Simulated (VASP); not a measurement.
# Timings for CsHgCl3: PBEsol and r²SCAN

The system is a periodic cell of composition CsHgCl3. A run at the r²SCAN level (5 atoms, 4×4×4 shifted k mesh) took 5.3 min in VASP, with 1 MPI rank on an AMD EPYC (Zen 5).

Cell: 5 atoms, space group P1, edges of 5.389, 5.430 and 5.324 Å, angles of 89.9°, 89.7° and 88.6°, 31.15 Å³ per atom. Single points with forces and stress, computed with VASP 6.6.1. Settings: plane waves to 520 eV with PAW (Cl, Cs_sv, Hg); a 4×4×4 shifted k mesh; no spin polarisation. Each run used 1 MPI rank on an AMD EPYC (Zen 5).
- PBEsol (also fields on a grid): 88 s; gap 0.11 eV, pressure −0.6 GPa, largest force 0.836 eV/Å
- r²SCAN: 5.3 min; gap 0.54 eV, pressure 0.4 GPa, largest force 0.927 eV/Å

No cost ratio is given, since the runs differ in settings. The gap is 0.43 eV wider with r²SCAN than with PBEsol. The forces show that the atoms are well away from equilibrium. The time of r²SCAN includes a first step with PBE, which took 70 s.

Each step of the r²SCAN run was launched with `mpirun -np 1 vasp_std > vasp.out`.

Times are wall-clock times, each measured once on a shared host, where other jobs can slow it. Gaps are read on the k mesh, which can miss the band edges. Results belong to these settings; their convergence is not shown here.
